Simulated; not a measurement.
# What wPBEh and B97M-V cost for C3H10OSi

C3H10OSi has 15 atoms, and is taken here with a charge of −1 and with spin multiplicity 2. A run at the B97M-V/STO-3G level (39 basis functions) needed 4.6 s, on 4 threads of an Arm Neoverse V2. Every run below took under a minute.

Neighbour distances include: Si–C 1.94 Å, C–O 1.25 to 1.28 Å, C–C 1.75 Å, Si–H 1.29 to 1.75 Å. The geometry need not be a minimum. Single point, run with an electronic-structure code. Settings: STO-3G (39 functions); unrestricted. B97M-V took 4.6 s on 4 threads of an Arm Neoverse V2. Result: energy −478.63868 hartree.

Another geometry was used too. Neighbour distances include: Si–C 1.94 Å, C–O 1.34 to 1.36 Å, C–C 1.54 Å, Si–H 1.43 to 1.55 Å. The geometry need not be a minimum. Single point with forces, run with an electronic-structure code. Settings: def2-SVPD (187 functions); unrestricted; density fitting. wPBEh took 23 s on 4 threads of an Arm Neoverse V2. Result: energy −484.41480 hartree.

The B97M-V/STO-3G run was launched with `dft run in.yaml --threads 4 --pin off --events-out ev --progress --plain --max-ram 10444MiB`.

Each time is the wall time of a single run on a shared host, where other jobs can slow it. The times of the program are those of a development build of December 2026. Unless noted, its times include a search for a lower state from other starts. The results hold for the settings shown, and need not be converged.
